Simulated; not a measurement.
What PBE and RPA@PBE cost for MnN

MnN has 2 atoms, and is taken here with a charge of +1 and with spin multiplicity 4, which need not be its ground state. A run at the RPA@PBE/def2-TZVPP level (95 basis functions) took 4.4 s, on one NVIDIA H100 GPU and 2 threads of an AMD EPYC 7R13 (Zen 3). Every run below took under a minute.

Neighbour distances: Mn–N 1.46 Å. Single points, run with an electronic-structure code. Settings: def2-TZVPP (95 functions); unrestricted.

Method   Energy (hartree)  Correlation energy (hartree)  Wall time  Hardware                                            Notes
PBE      −1205.09764       –                             14 s       1 × NVIDIA H100 + 2 threads, AMD EPYC 7R13 (Zen 3)
r²SCAN   −1205.32516       –                             16 s       1 × NVIDIA H100 + 2 threads, AMD EPYC 7R13 (Zen 3)
HF       −1203.86749       –                             11 s       1 thread, AMD EPYC 7R13 (Zen 3)
B3LYP    −1205.38416       –                             12 s       1 × NVIDIA H100 + 2 threads, AMD EPYC 7R13 (Zen 3)
PBE0     −1205.07598       –                             22 s       1 × NVIDIA H100 + 2 threads, AMD EPYC 7R13 (Zen 3)
ωB97M-V  −1205.26062       –                             29 s       1 × NVIDIA H100 + 2 threads, AMD EPYC 7R13 (Zen 3)
B2PLYP   −1205.03601       –                             51 s       1 × NVIDIA H100 + 2 threads, AMD EPYC 7R13 (Zen 3)  10 frozen orbitals
RPA@PBE  −1204.40799       −0.71903                      4.4 s      1 × NVIDIA H100 + 2 threads, AMD EPYC 7R13 (Zen 3)  10 frozen orbitals

No ratio to PBE is drawn for the higher levels, because of searches for a lower state. ⟨S²⟩ of the unrestricted determinant reaches 5.51, against 3.75 for a pure spin state.

The RPA@PBE run was launched with:
    dft run in.yaml --threads 2 --pin off --events-out ev --progress --plain --max-ram 16896MiB --backend cuda --devices 0, --max-vram 18GiB

Times are wall-clock times, each measured once on a host shared with other jobs, which makes it rough. Other jobs may have used the GPU too. The program was a development build of December 2026, and later builds may differ in speed. Unless noted, its times include a search for a lower state from other starts. The results hold for the settings shown, and need not be converged.
